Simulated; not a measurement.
# What LDA and CCSD(T) cost for C3H16BNSi3

C3H16BNSi3 (SMILES BN([SiH2][SiH3])[Si](C)(C)C) has 24 atoms, and is taken here as neutral and with spin multiplicity 1. A run at the CCSD(T)/def2-TZVPP level (505 basis functions) finished in 34 s, on one NVIDIA H100 GPU and 4 threads of an AMD EPYC 7R13 (Zen 3). Every run below took under a minute.

Neighbour distances include: Si–Si 2.34 Å, Si–N 1.76 to 1.77 Å, Si–C 1.86 to 1.87 Å, B–N 1.41 Å. Single points, run with an electronic-structure code. Each run used one NVIDIA H100 GPU and 4 threads of an AMD EPYC 7R13 (Zen 3).

| Method | Basis | Energy (hartree) | Correlation energy (hartree) | HOMO–LUMO gap (eV) | Dipole (D) | Wall time | Notes |
| --- | --- | --- | --- | --- | --- | --- | --- |
| LDA | def2-TZVPP (505 functions) | −1066.81794 | – | 4.91 | – | 2.7 s |  |
| revPBE-D4 | def2-TZVPP (505 functions) | −1072.04878 | – | 5.12 | – | 2.0 s |  |
| B97M-V | def2-TZVPP (505 functions) | −1072.03271 | – | 5.58 | – | 4.5 s |  |
| r²SCAN-D4 | def2-TZVPP (505 functions) | −1072.04220 | – | 5.60 | 1.65 | 3.5 s | also forces |
| HSE06-D4 | def2-TZVPP (505 functions) | −1071.60347 | – | 6.33 | – | 2.7 s |  |
| LC-ωPBE | def2-TZVPP (505 functions) | −1071.84335 | – | 11.89 | – | 3.2 s |  |
| PBE0-D4 | def2-TZVPP (505 functions) | −1071.63814 | – | 7.10 | – | 3.6 s |  |
| B2PLYP | def2-TZVPP (505 functions) | −1071.68306 | – | – | – | 4.2 s | 20 frozen orbitals |
| MP2 | def2-QZVPP (975 functions) | −1070.41896 | −1.30787 | – | – | 6.0 s | 20 frozen orbitals |
| RPA@PBE | def2-TZVPP (505 functions) | −1071.15228 | −2.17718 | – | – | 3.4 s | 20 frozen orbitals |
| CCSD(T) | def2-TZVPP (505 functions) | −1070.45791 | −1.38377 | – | – | 34 s | 20 frozen orbitals |

No ratio to LDA/def2-TZVPP is drawn for the higher levels, because of different settings or a GPU on a shared host.

The CCSD(T)/def2-TZVPP run was launched with `dft run in.yaml --threads 4 --pin off --events-out ev --progress --plain --max-ram 41984MiB --backend cuda --devices 0, --max-vram 37GiB`.

Times are wall-clock times, each measured once on a host shared with other jobs, which makes it rough. Other jobs may have used the GPU too. The program was a development build of December 2026, and later builds may differ in speed. Unless noted, its times include a search for a lower state from other starts. The results hold for the settings shown, and need not be converged.
